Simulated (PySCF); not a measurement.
# Timings for GeP2H4F2: ωB97X-D and PBE0

GeP2H4F2 (SMILES FP(F)[PH][GeH3]) has 9 atoms, and is taken here as neutral and with spin multiplicity 1. An NMR calculation at the PBE0/pcSseg-1 level (143 basis functions) needed 10 s in PySCF, on 1 thread of an Arm Neoverse V2.

Neighbour distances include: Ge–P 2.33 Å, P–P 2.24 Å, P–F 1.61 to 1.62 Å, Ge–H 1.53 to 1.54 Å. NMR calculations, computed with PySCF 2.14.0 (with in-house routines). Settings: density fitting.
- PBE0 (pcSseg-1, 143 functions; continuum solvent, chloroform): 10 s on 1 thread of an Arm Neoverse V2; mean H shielding 27.44 ppm, HOMO–LUMO gap 6.43 eV
- ωB97X-D (pcSseg-2, 277 functions): 49 s on 1 thread of an Intel Xeon Platinum 8488C (Sapphire Rapids); mean H shielding 27.70 ppm, HOMO–LUMO gap 9.72 eV

No cost ratio is given, since the runs differ in hardware and settings.

Each time is the wall time of a single run on a host shared with other jobs, which makes it rough. Results belong to these settings; their convergence is not shown here.
